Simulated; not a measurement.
# How long does PBE0 take for C42H16S14?

C42H16S14 has 72 atoms, and is taken here with a charge of −1 and with spin multiplicity 2. A run at the PBE0-D4/def2-TZVP level (1916 basis functions) needed 45 s, on one NVIDIA H100 GPU and 11 threads of an AMD EPYC 7R13 (Zen 3). Every run below took under a minute.

Neighbour distances: C–S 1.74 to 1.77 Å, C–C 1.38 to 1.44 Å, C–H 1.10 Å. Single points, run with an electronic-structure code. Settings: def2-TZVP (1916 functions); unrestricted; no search from other starts; density fitting. Hardware for each run: one NVIDIA H100 GPU and 11 threads of an AMD EPYC 7R13 (Zen 3).

| Method | Energy (hartree) | Wall time | Notes |
| --- | --- | --- | --- |
| PBE-D4 | −7181.47866 | 21 s | started from an earlier run |
| PBE0-D4 | −7181.94607 | 45 s |  |

No ratio is drawn from the two times, since the runs differ in settings.

The PBE0-D4 run was launched with `dft run in.yaml --threads 11 --pin off --events-out ev --progress --plain --max-ram 174080MiB --backend cuda --devices 0, --max-vram 75GiB`.

Times are wall-clock times, each measured once on a host shared with other jobs, which makes it rough. The program was a development build of December 2026, and later builds may differ in speed. The results hold for the settings shown, and need not be converged.
